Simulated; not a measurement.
# Timings for C2H7GaMg: HF and r²SCAN

C2H7GaMg (SMILES C[CH2][Ga+][MgH2-]) has 11 atoms, and is taken here as neutral and with spin multiplicity 1. A run at the r²SCAN-D4/def2-SVP level (113 basis functions) needed 2.4 s, on 2 threads of an Intel Xeon at 2.7 GHz. Every run below took under ten seconds.

Neighbour distances include: Mg–Ga 2.79 Å, Ga–C 2.15 Å, C–C 1.54 Å, Mg–H 1.63 Å. Single points, computed with an electronic-structure code. Each run used 2 threads of an Intel Xeon at 2.7 GHz.
- r²SCAN-D4 (def2-SVP, 113 functions; no search from other starts): 2.4 s; energy −2204.80845 hartree
- HF (STO-3G, 44 functions): 1.7 s; energy −2176.73823 hartree

No ratio is drawn from the two times, since the runs differ in settings.

The r²SCAN-D4/def2-SVP run was launched with `dft run input.yaml --threads 2 --pin off --max-ram 4350MiB --events-out events.jsonl --progress --plain --runs-dir runs`.

Times are wall-clock times, each measured once on a host shared with other jobs, which makes it rough. The times of the program are those of a development build of December 2026. Unless noted, its times include a search for a lower state from other starts. Results belong to these settings; their convergence is not shown here.
